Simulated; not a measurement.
# The cost of calculations on C2H2BNa

C2H2BNa (SMILES BC#[C][Na]) has 6 atoms, and is taken here as neutral and with spin multiplicity 3, which need not be its ground state. A run at the PBE0/def2-TZVPD level (164 basis functions) needed 34 s, on 1 thread of an Arm Neoverse V2. Every run below took under a minute.

Neighbour distances: Na–C 2.24 Å, C–C 1.24 Å, B–C 1.49 Å, B–H 1.21 Å. Single point, run with an electronic-structure code. Settings: def2-TZVPD (164 functions); unrestricted. PBE0 took 34 s on 1 thread of an Arm Neoverse V2. Result: energy −264.16462 hartree.

Another geometry was used too. Neighbour distances: Na–C 2.17 Å, C–C 1.22 Å, B–C 1.49 Å, B–H 1.18 Å. Single point, run with an electronic-structure code. Settings: def2-SVP (67 functions); unrestricted; no search from other starts. r²SCAN-D4 took 4.2 s on 1 thread of an Arm Neoverse V2. Result: energy −264.13154 hartree.

The PBE0/def2-TZVPD run was launched with `dft run input.yaml --threads 1 --pin off --max-ram 2610MiB --events-out events.jsonl --progress --plain --runs-dir runs`.

Times are wall-clock times, each measured once on a host shared with other jobs, which makes it rough. The program was a development build of December 2026, and later builds may differ in speed. Unless noted, its times include a search for a lower state from other starts. The results hold for the settings shown, and need not be converged.
